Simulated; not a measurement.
# What BLYP and RPA@PBE cost for B7SiH9

B7SiH9 has 17 atoms, and is taken here with a charge of −2 and with spin multiplicity 1. A run at the RPA@PBE/def2-SVPD level (236 basis functions) needed 7.0 s, on 4 threads of an Intel Xeon Platinum 8124M, building on an earlier run. Every run below took under a minute.

Neighbour distances: B–Si 2.01 Å, B–B 1.67 to 1.83 Å, Si–H 1.53 Å, B–H 1.22 to 1.23 Å. Single points, run with an electronic-structure code. Settings: no search from other starts. Each one ran with 4 threads of an Intel Xeon Platinum 8124M.

| Method | Basis | Energy (hartree) | Correlation energy (hartree) | HOMO–LUMO gap (eV) | Wall time | Notes |
| --- | --- | --- | --- | --- | --- | --- |
| BLYP-D4 | def2-TZVPD (383 functions) | −468.84246 | – | 2.29 | 7.0 s | started from an earlier run |
| revPBE-D4 | def2-TZVPD (383 functions) | −468.91192 | – | 2.28 | 6.0 s | started from an earlier run |
| B97M-V | def2-TZVPD (383 functions) | −468.99569 | – | 2.74 | 18 s | started from an earlier run |
| r²SCAN-D4 | def2-TZVPD (383 functions) | −468.81596 | – | 3.19 | 8.5 s | started from an earlier run |
| HF | STO-3G (53 functions) | −461.16490 | – | 17.64 | 0.30 s |  |
| PBE0-D4 | def2-TZVPD (383 functions) | −468.60650 | – | 3.81 | 11 s | started from an earlier run |
| MP2 | def2-SVPD (236 functions) | −467.50013 | −0.84471 | – | 4.8 s | 12 frozen orbitals; started from an earlier run |
| RPA@PBE | def2-SVPD (236 functions) | −468.02801 | −1.42546 | – | 7.0 s | 12 frozen orbitals; started from an earlier run |

No ratio to BLYP-D4/def2-TZVPD is drawn for the higher levels, because of different settings or a start from an earlier run. The highest filled level lies above zero in at least one run, where the extra charge is then held only by the finite basis.

The RPA@PBE/def2-SVPD run was launched with `dft run in.yaml --threads 4 --pin off --events-out ev --progress --plain --max-ram 4787MiB`.

Each time is the wall time of a single run on a shared host, where other jobs can slow it. The times of the program are those of a development build of December 2026. Results belong to these settings; their convergence is not shown here.
